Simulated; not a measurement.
# Al15N16 at 4 levels of theory: results, times and hardware

The system is a supercell of composition Al15N16. A run at the HSE06 level (31 atoms, 1×1×1 shifted k mesh) took 44 s, on one NVIDIA H100 GPU and 2 threads of an AMD EPYC 7R13 (Zen 3), building on an earlier run. Every run below took under a minute.

Cell: 31 atoms, edges of 6.260, 6.260 and 10.036 Å, angles of 90°, 90° and 120°, 10.99 Å³ per atom. Single points with forces, computed with an electronic-structure code. Settings: a 1×1×1 shifted k mesh; spin-polarised; total moment held. Hardware for each run: one NVIDIA H100 GPU and 2 threads of an AMD EPYC 7R13 (Zen 3).
- LDA (plane waves to 420 eV with PAW): 13 s; gap 0.24 eV, largest force 0.288 eV/Å, net moment 3.00 μB
- PBE (plane waves to 550 eV with PAW): 24 s; gap 0.52 eV, largest force 0.013 eV/Å, net moment 3.00 μB
- r²SCAN (plane waves to 500 eV with PAW): 30 s; gap 0.97 eV, largest force 0.222 eV/Å, net moment 3.00 μB
- HSE06 (plane waves to 420 eV with PAW; started from an earlier run; also populations, field gradients and analysis of states): 44 s; gap 1.74 eV, largest force 0.397 eV/Å, net moment 3.00 μB

No ratio to PBE is drawn for r²SCAN or HSE06, since the runs differ in settings. The gap is 1.50 eV wider with HSE06 than with LDA. At one k point in this cell, the results of HSE06 may be off.

Each time is the wall time of a single run on a host shared with other jobs, which makes it rough. Other jobs may have used the GPU too. The program was a development build of December 2026, and later builds may differ in speed. With spin, its times can include a search for a lower state. Gaps lie between the cell's highest filled and lowest empty level on the k mesh. The 1×1×1 mesh is coarse, and a denser one would cost more. The results hold for the settings shown, and need not be converged.
